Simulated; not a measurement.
# The cost of calculations on C4H10Si2

C4H10Si2 (SMILES C#C[Si](C)(C)[SiH3]) has 16 atoms, and is taken here as neutral and with spin multiplicity 1. A run at the CCSD(T)/def2-SVP level (142 basis functions) took 20 s, on 2 threads of an Intel Xeon 6975P-C (Granite Rapids).

Neighbour distances include: Si–Si 2.35 Å, Si–C 1.84 to 1.88 Å, C–C 1.22 Å, Si–H 1.50 Å. Single points, run with an electronic-structure code. Each run used 2 threads of an Intel Xeon 6975P-C (Granite Rapids).
- MP2 (def2-TZVPP, 348 functions; 14 frozen orbitals): 16 s; energy −736.11498 hartree, correlation energy −0.90738 hartree
- CCSD(T) (def2-SVP, 142 functions; 14 frozen orbitals): 20 s; energy −735.67140 hartree, correlation energy −0.84469 hartree

No ratio is drawn from the two times, since the runs differ in settings.

Another geometry was used too. Neighbour distances include: Si–Si 2.32 Å, Si–C 1.86 to 1.91 Å, C–C 1.20 Å, Si–H 1.47 Å. Single point, run with an electronic-structure code. Settings: def2-SVP (142 functions); no search from other starts. r²SCAN-D4 took 2.5 s on 2 threads of an Intel Xeon 6975P-C (Granite Rapids). Result: energy −736.92995 hartree, HOMO–LUMO gap 6.08 eV.

The CCSD(T)/def2-SVP run was launched with `dft run input.yaml --threads 2 --pin off --max-ram 5220MiB --events-out events.jsonl --progress --plain --runs-dir runs`.

Each time is the wall time of a single run on a shared host, where other jobs can slow it. The times of the program are those of a development build of December 2026. Unless noted, its times include a search for a lower state from other starts. The results hold for the settings shown, and need not be converged.
